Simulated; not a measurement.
# How long does CCSD(T) take for CH4K?

CH4K (SMILES C.[K+]) has 6 atoms, and is taken here with a charge of +1 and with spin multiplicity 1. A run at the CCSD(T)/def2-TZVPPD level (141 basis functions) took 8.0 s, on 2 threads of an Arm Neoverse V1. Every run below took under ten seconds.

Neighbour distances: C–H 1.09 Å. No bond of normal length joins K and CH4, which come within 3.48 Å. Single points, run with an electronic-structure code. Settings: def2-TZVPPD (141 functions). Each run used 2 threads of an Arm Neoverse V1.
- PBE-D4: 1.3 s; energy −640.00106 hartree
- r²SCAN-D4: 2.5 s; energy −640.22146 hartree
- B3LYP-D4: 1.7 s; energy −640.30982 hartree
- PBE0-D4: 1.6 s; energy −640.06186 hartree, HOMO–LUMO gap 9.36 eV
- ωB97M-V: 7.0 s; energy −640.22240 hartree
- CCSD(T) (6 frozen orbitals): 8.0 s; energy −639.61471 hartree, correlation energy −0.39039 hartree

On like hardware and at like settings, r²SCAN-D4 took about 1.9 times as long as PBE-D4, ωB97M-V about 5.4 times and CCSD(T) about 6.2 times.

The CCSD(T) run was launched with `dft run in.yaml --threads 2 --pin off --events-out ev --progress --plain --max-ram 5222MiB`.

Times are wall-clock times, each measured once on a host shared with other jobs, which makes it rough. The program was a development build of December 2026, and later builds may differ in speed. Unless noted, its times include a search for a lower state from other starts. The results hold for the settings shown, and need not be converged.
